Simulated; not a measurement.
CHGaP: results and run times by method

CHGaP has 4 atoms, and is taken here as neutral and with spin multiplicity 4, which need not be its ground state. A run at the CCSDT(Q)/cc-pVDZ level (64 basis functions) needed 1.9 min, on 1 thread of an Arm Neoverse V1. Every run below took under five minutes.

Neighbour distances: Ga–P 2.28 Å, Ga–C 1.91 Å, P–H 1.43 Å. Single points, run with an electronic-structure code. Each one ran with 1 thread of an Arm Neoverse V1.

Method           Basis                   Energy (hartree)  Correlation energy (hartree)  Dipole (D)  Wall time  Notes
PBE              cc-pVDZ (64 functions)  −2304.16765       –                             –           18 s       unrestricted
revPBE           cc-pVDZ (64 functions)  −2304.46001       –                             –           16 s       unrestricted
r²SCAN           cc-pVDZ (64 functions)  −2304.60873       –                             0.91        40 s       unrestricted; also forces
HF               cc-pVDZ (64 functions)  −2302.24690       –                             –           6.5 s      unrestricted
B3LYP            cc-pVDZ (64 functions)  −2304.73054       –                             –           17 s       unrestricted
CAM-B3LYP        cc-pVDZ (64 functions)  −2304.75345       –                             –           8.0 s      unrestricted
ωB97M-V          cc-pVDZ (64 functions)  −2304.51544       –                             3.63        31 s       unrestricted; also forces
B2PLYP           cc-pVDZ (64 functions)  −2304.07105       –                             –           17 s       20 frozen orbitals; unrestricted
MP2              cc-pVDZ (64 functions)  −2302.46899       −0.22209                      –           6.5 s      20 frozen orbitals; unrestricted
RPA@PBE          cc-pVDZ (64 functions)  −2302.64776       −0.47435                      –           22 s       20 frozen orbitals; unrestricted
SC-NEVPT2(11,8)  6-31G (53 functions)    −2302.00638       –                             –           12 s       frozen core; restricted open-shell
CCSD(T)          cc-pVDZ (64 functions)  −2302.52424       −0.28123                      –           27 s       20 frozen orbitals; restricted open-shell; also forces
CCSDT(Q)         cc-pVDZ (64 functions)  −2302.52808       −0.28117                      –           1.9 min    20 frozen orbitals; unrestricted

No ratio to PBE/cc-pVDZ is drawn for the higher levels, because of different settings or searches for a lower state. The T1 diagnostic reaches 0.048, so coupled cluster is less dependable here than usual.

The CCSDT(Q)/cc-pVDZ run was launched with:
    dft run in.yaml --threads 1 --pin off --events-out ev --progress --plain --max-ram 2393MiB

Each time is the wall time of a single run on a shared host, where other jobs can slow it. The program was a development build of December 2026, and later builds may differ in speed. Unless noted, its times include a search for a lower state from other starts. Results belong to these settings; their convergence is not shown here.
